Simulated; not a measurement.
# PdCl2 at 11 levels of theory: results, times and hardware

PdCl2 has 3 atoms, and is taken here as neutral and with spin multiplicity 3, which need not be its ground state. A run at the CCSD(T)/def2-TZVPP level (140 basis functions) finished in 23 s, on 4 threads of an Arm Neoverse V1, building on an earlier run.

Neighbour distances: Pd–Cl 2.18 Å. Single points, run with an electronic-structure code. Settings: unrestricted. Each run used 4 threads of an Arm Neoverse V1.

| Method | Basis | Energy (hartree) | Correlation energy (hartree) | Wall time | Notes |
| --- | --- | --- | --- | --- | --- |
| PBE-D4 | def2-TZVP (114 functions) | −1048.02250 | – | 4.5 s | no search from other starts; core potential; started from an earlier run |
| revPBE-D4 | def2-TZVP (114 functions) | −1048.27232 | – | 4.7 s | no search from other starts; core potential; started from an earlier run |
| r²SCAN-D4 | def2-TZVP (114 functions) | −1048.35722 | – | 12 s | no search from other starts; core potential; started from an earlier run |
| HF | STO-3G (45 functions) | −5798.69375 | – | 0.85 s | no search from other starts |
| HSE06-D4 | def2-TZVP (114 functions) | −1048.03430 | – | 10 s | no search from other starts; core potential; started from an earlier run |
| PBE0-D4 | def2-TZVP (114 functions) | −1048.05006 | – | 1.8 min | core potential; started from an earlier run |
| r²SCANh-D4 | def2-TZVP (114 functions) | −1048.32909 | – | 19 s | no search from other starts; core potential; started from an earlier run |
| B2PLYP | def2-TZVP (114 functions) | −1047.95014 | – | 24 s | 10 frozen orbitals; no search from other starts; core potential; started from an earlier run |
| MP2 | def2-TZVP (114 functions) | −1046.92258 | −0.81433 | 4.5 s | 10 frozen orbitals; no search from other starts; core potential; started from an earlier run |
| RPA@PBE | def2-TZVP (114 functions) | −1047.29819 | −1.29513 | 4.5 s | 10 frozen orbitals; no search from other starts; core potential; started from an earlier run |
| CCSD(T) | def2-TZVPP (140 functions) | −1047.15954 | −1.04674 | 23 s | 10 frozen orbitals; no search from other starts; core potential; started from an earlier run |

No ratio to PBE-D4/def2-TZVP is drawn for the higher levels, because of different settings or a start from an earlier run. The T1 diagnostic reaches 0.046, so coupled cluster is less dependable here than usual.

The CCSD(T)/def2-TZVPP run was launched with `dft run in.yaml --threads 4 --pin off --events-out ev --progress --plain --max-ram 3916MiB`.

Each time is the wall time of a single run on a shared host, where other jobs can slow it. The program was a development build of December 2026, and later builds may differ in speed. Unless noted, its times include a search for a lower state from other starts. Results belong to these settings; their convergence is not shown here.
